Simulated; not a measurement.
# The cost of calculations on CH4FSSi

CH4FSSi has 8 atoms, and is taken here with a charge of +1 and with spin multiplicity 1. A run at the LC-ωPBE/def2-TZVPD level (202 basis functions) finished in 13 s, on 4 threads of an Arm Neoverse V1. Every run below took under a minute.

Neighbour distances include: Si–S 2.11 Å, Si–F 1.60 Å, Si–C 1.86 Å, Si–H 1.48 Å. Single point, run with an electronic-structure code. Settings: def2-TZVPD (202 functions). LC-ωPBE took 13 s on 4 threads of an Arm Neoverse V1. Result: energy −827.48522 hartree.

Another geometry was used too. Neighbour distances include: Si–S 1.94 Å, Si–F 1.47 Å, Si–C 1.71 Å, Si–H 1.37 Å. The geometry need not be a minimum. Single point with forces, run with an electronic-structure code. Settings: cc-pVTZ-DK (184 functions). PBE took 9.5 s on 4 threads of an Arm Neoverse V1. Result: energy −829.05945 hartree.

The LC-ωPBE/def2-TZVPD run was launched with `dft run in.yaml --threads 4 --pin off --events-out ev --progress --plain --max-ram 10444MiB`.

Times are wall-clock times, each measured once on a host shared with other jobs, which makes it rough. The program was a development build of December 2026, and later builds may differ in speed. Unless noted, its times include a search for a lower state from other starts. The results hold for the settings shown, and need not be converged.
